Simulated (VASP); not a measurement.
# What PBE and r²SCAN cost for Cr2NCl2

The system is a slab of composition Cr2NCl2. A run at the r²SCAN level (5 atoms, 15×15×1 k mesh) took 66 min in VASP, with 1 MPI rank on an Intel Xeon Platinum 8259CL (Cascade Lake).

Cell: 5 atoms, edges of 2.994, 2.994 and 34.000 Å, angles of 90°, 90° and 120°. Single points with forces and stress, computed with VASP 6.6.1. Settings: a 15×15×1 k mesh; no spin polarisation.

| Method | Basis | Gap (eV) | Largest force (eV/Å) | Wall time | Hardware | Notes |
| --- | --- | --- | --- | --- | --- | --- |
| PBE-D3(BJ) | PAW (Cl, Cr_pv, N), 520 eV | none | 0.061 | 5.4 min | 1 MPI rank, Intel Xeon |  |
| r²SCAN | PAW (Cl, Cr_pv, N), 580 eV | none | 0.446 | 66 min | 1 MPI rank, Intel Xeon Platinum 8259CL (Cascade Lake) | also fields on a grid |

No cost ratio is given, since the runs differ in hardware and settings. The time of r²SCAN includes a first step with PBE, which took 17 min.

Each step of the r²SCAN run was launched with `mpirun -np 1 vasp_std > vasp.out`.

Times are wall-clock times, each measured once on a shared host, where other jobs can slow it. Results belong to these settings; their convergence is not shown here.
